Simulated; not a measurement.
# What PBE and PBE0 cost for Ba2CuO2Br

The system is a crystal of composition Ba2CuO2Br. A run at the PBE0 level (6 atoms, 4×4×4 k mesh) needed 2.5 min, on 2 threads of an Intel Xeon Platinum 8488C (Sapphire Rapids).

Starting cell: 6 atoms, space group R-3m, edges of 10.112 Å, angles of 24.4°, 25.94 Å³ per atom. Relaxations of cell and atoms, computed with an electronic-structure code. Settings: a 6×6×6 k mesh; no spin polarisation.
- PBE (plane waves to 420 eV with PAW): 91 s on 1 thread of an Arm Neoverse V2; relaxed volume 26.62 Å³/atom, gap 2.31 eV
- r²SCAN (plane waves to 500 eV with PAW (an earlier set)): 67 s on 2 threads of an Intel Xeon Platinum 8488C (Sapphire Rapids); relaxed volume 26.12 Å³/atom, gap 2.55 eV

No cost ratio is given, since the runs differ in hardware and settings.

Another cell: 6 atoms, space group R-3m, edges of 10.069 Å, angles of 24.7°, 26.12 Å³ per atom. Single point with forces, stress, DOS, Bader charges, populations and fields on a grid, computed with an electronic-structure code. Settings: plane waves to 420 eV with PAW (an earlier set); a 4×4×4 k mesh; no spin polarisation. PBE0 took 2.5 min on 2 threads of an Intel Xeon Platinum 8488C (Sapphire Rapids). Result: gap 4.56 eV, pressure 0.2 GPa, largest force 0.161 eV/Å.

The PBE0 run was launched with `dft run input.yaml --threads 2 --pin off --max-ram 5632MiB --backend cpu --events-out ev --progress --plain --runs-dir out`.

Times are wall-clock times, each measured once on a host shared with other jobs, which makes it rough. The program was a development build of December 2026, and later builds may differ in speed. Gaps are read on the k mesh, which can miss the band edges. The results hold for the settings shown, and need not be converged.
